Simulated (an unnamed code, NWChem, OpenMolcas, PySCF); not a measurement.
# C2H6Si at 17 levels of theory: results, times and hardware

C2H6Si has 9 atoms, and is taken here as neutral and with spin multiplicity 1. A run at the CCSD(T)/def2-TZVPP level (188 basis functions) needed 16 s in the unnamed code, on 4 threads of an Arm Neoverse V1.

Neighbour distances: Si–C 1.90 Å, C–H 1.09 to 1.10 Å. Single points, computed with the unnamed code. Each one ran with 4 threads of an Arm Neoverse V1.

| Method | Basis | Energy (hartree) | Correlation energy (hartree) | HOMO–LUMO gap (eV) | Wall time | Notes |
| --- | --- | --- | --- | --- | --- | --- |
| LDA | def2-TZVPP (188 functions) | −367.36952 | – | – | 0.65 s |  |
| PBE-D4 | def2-TZVPP (188 functions) | −369.04247 | – | – | 1.1 s |  |
| B97M-V | def2-TZVPP (188 functions) | −369.23385 | – | – | 4.2 s |  |
| r²SCAN-D4 | def2-TZVPP (188 functions) | −369.22283 | – | – | 2.0 s |  |
| B3LYP-D4 | def2-TZVPP (188 functions) | −369.34335 | – | – | 1.4 s |  |
| PBE0-D4 | def2-TZVPP (188 functions) | −369.08433 | – | 3.89 | 1.3 s |  |
| ωB97M-V | def2-TZVPP (188 functions) | −369.23317 | – | – | 4.0 s |  |
| PBE-QIDH | def2-TZVPP (188 functions) | −368.98049 | – | – | 2.0 s | 7 frozen orbitals |
| MP2 | def2-QZVPP (364 functions) | −368.65740 | −0.49345 | – | 8.5 s | 7 frozen orbitals |
| RPA@PBE | def2-TZVPP (188 functions) | −368.94367 | −0.82411 | – | 2.3 s | 7 frozen orbitals |
| CCSD(T) | def2-TZVPP (188 functions) | −368.67873 | −0.52742 | – | 16 s | 7 frozen orbitals |

On like hardware and at like settings, PBE-QIDH/def2-TZVPP took about 2.0 times as long as PBE-D4/def2-TZVPP, RPA@PBE/def2-TZVPP about 2.2 times and CCSD(T)/def2-TZVPP about 15 times. No ratio to PBE-D4/def2-TZVPP is drawn for MP2/def2-QZVPP, since the runs differ in settings.

Neighbour distances: Si–C 1.90 Å, C–H 1.09 to 1.10 Å. Single points, run with PySCF 2.14.0. Settings: 6-311+G** (110 functions).

| Method | Energy (hartree) | Correlation energy (hartree) | HOMO–LUMO gap (eV) | Dipole (D) | Hardware | Notes |
| --- | --- | --- | --- | --- | --- | --- |
| PBE | −369.02633 | – | 1.97 | 1.41 | 1 thread, Intel Xeon at 2.7 GHz |  |
| r²SCAN | −369.20939 | – | 2.29 | 1.48 | 1 thread, Intel Xeon at 2.7 GHz |  |
| PBE0 | −369.06827 | – | 3.84 | 1.41 | 1 thread, Intel Xeon at 2.7 GHz |  |
| B2PLYP | −369.07064 | – | – | – | 1 thread, Arm Neoverse V1 | 7 frozen orbitals |
| CCSD(T) | −368.59585 | −0.45801 | – | – | 1 thread, Intel Xeon at 2.7 GHz | 7 frozen orbitals |

The geometry is the same as just above. Single points, computed with OpenMolcas 26.06. Settings: 6-311+G** (110 functions). Each run used 1 thread of an Intel Xeon Platinum 8259CL (Cascade Lake).

| Method | Energy (hartree) | Correlation energy (hartree) | HOMO–LUMO gap (eV) | Dipole (D) | Notes |
| --- | --- | --- | --- | --- | --- |
| PBE | −369.02633 | – | 1.97 | 1.41 | also forces |
| r²SCAN | −369.20940 | – | 2.29 | 1.48 | also forces |
| HF | −368.13784 | – | 9.14 | 1.39 | also forces |
| B3LYP | −369.32299 | – | 3.49 | 1.27 | also forces |
| B2PLYP | −369.07064 | – | – | – | 7 frozen orbitals |
| MP2 | −368.53419 | −0.39635 | – | – | 7 frozen orbitals |
| CCSD(T) | −368.59585 | −0.45801 | – | – | 7 frozen orbitals; Cholesky decomposition |

The geometry is the same as just above. Single points, run with NWChem 7.3.0. Settings: 6-311+G** (110 functions). Hardware for each run: 1 thread of an Intel Xeon 6975P-C (Granite Rapids).

| Method | Energy (hartree) | Correlation energy (hartree) | HOMO–LUMO gap (eV) | Dipole (D) | Notes |
| --- | --- | --- | --- | --- | --- |
| PBE | −369.02633 | – | 1.97 | 1.41 | also forces |
| HF | −368.13784 | – | – | 1.39 | also forces |
| PBE0 | −369.06827 | – | 3.84 | 1.41 | also forces |
| MP2 | −368.53419 | −0.39635 | – | – | 7 frozen orbitals; also forces |
| CCSD(T) | −368.59585 | −0.45801 | – | – | 7 frozen orbitals |

At the same numerical settings on the same kind of machine, PBE0 took about as long as PBE. No ratio to PBE is drawn for MP2 or CCSD(T), since the runs differ in settings. MP2 gives 87 % of the correlation energy of CCSD(T).

The CCSD(T)/def2-TZVPP run was launched with `dft run in.yaml --threads 4 --pin off --events-out ev --progress --plain --max-ram 9574MiB`.

Times are wall-clock times, each measured once on a shared host, where other jobs can slow it. The unnamed code was a development build of December 2026, and later builds may differ in speed. Unless noted, its times include a search for a lower state from other starts. The results hold for the settings shown, and need not be converged.
